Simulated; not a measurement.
# The cost of calculations on CuIn26P26

The system is a supercell of composition CuIn26P26 with a charge of −1 per cell. A run at the HSE06 level (53 atoms, 1×1×1 shifted k mesh) needed 20 s, on one NVIDIA H100 GPU and 4 threads of an AMD EPYC 7R13 (Zen 3), building on an earlier run. Every run below took under a minute.

Cell: 53 atoms, edges of 12.533 Å, angles of 60°, 26.27 Å³ per atom. Single points with forces, computed with an electronic-structure code. Settings: no spin polarisation. Each run used one NVIDIA H100 GPU and 4 threads of an AMD EPYC 7R13 (Zen 3).

| Method | Basis | k mesh | Gap (eV) | Largest force (eV/Å) | Wall time | Notes |
| --- | --- | --- | --- | --- | --- | --- |
| PBE | PAW (an earlier set), 420 eV | 2×2×2 shifted | 0.39 | 0.037 | 12 s | started from an earlier run; also populations and analysis of states |
| r²SCAN | PAW (an earlier set), 500 eV | 2×2×2 shifted | 0.52 | 0.148 | 12 s |  |
| HSE06 | PAW (an earlier set), 420 eV | 1×1×1 shifted | – | 0.518 | 20 s | started from an earlier run; also populations and analysis of states |

No ratio to PBE is drawn for r²SCAN or HSE06, since the runs differ in settings. At one k point in this cell, the results of HSE06 may be off.

Times are wall-clock times, each measured once on a shared host, where other jobs can slow it. Other jobs may have used the GPU too. The program was a development build of December 2026, and later builds may differ in speed. Gaps lie between the cell's highest filled and lowest empty level on the k mesh. The results hold for the settings shown, and need not be converged.
